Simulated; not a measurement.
# Timings for C3H7Cl3GeO: PBE, PBE0 and more

C3H7Cl3GeO has 15 atoms, and is taken here as neutral and with spin multiplicity 3, which need not be its ground state. A run at the PBE0-D4/def2-TZVP level (325 basis functions) took 1.9 min, on 4 threads of an Arm Neoverse V1. Every run below took under five minutes.

Neighbour distances include: Ge–Cl 2.13 to 2.15 Å, Ge–O 1.75 Å, C–O 1.45 Å, C–C 1.52 Å. Single points, computed with an electronic-structure code. Settings: def2-TZVP (325 functions); unrestricted; no search from other starts. Each one ran with 4 threads of an Arm Neoverse V1.
- PBE-D4 (started from an earlier run): 42 s; energy −3650.35517 hartree
- r²SCAN-D4 (started from an earlier run): 97 s; energy −3651.24857 hartree
- PBE0-D4: 1.9 min; energy −3650.51106 hartree

No ratio to PBE-D4 is drawn for r²SCAN-D4 or PBE0-D4, because of different settings or a start from an earlier run.

The PBE0-D4 run was launched with `dft run in.yaml --threads 4 --pin off --events-out ev --progress --plain --max-ram 8704MiB`.

Each time is the wall time of a single run on a shared host, where other jobs can slow it. The program was a development build of December 2026, and later builds may differ in speed. Results belong to these settings; their convergence is not shown here.
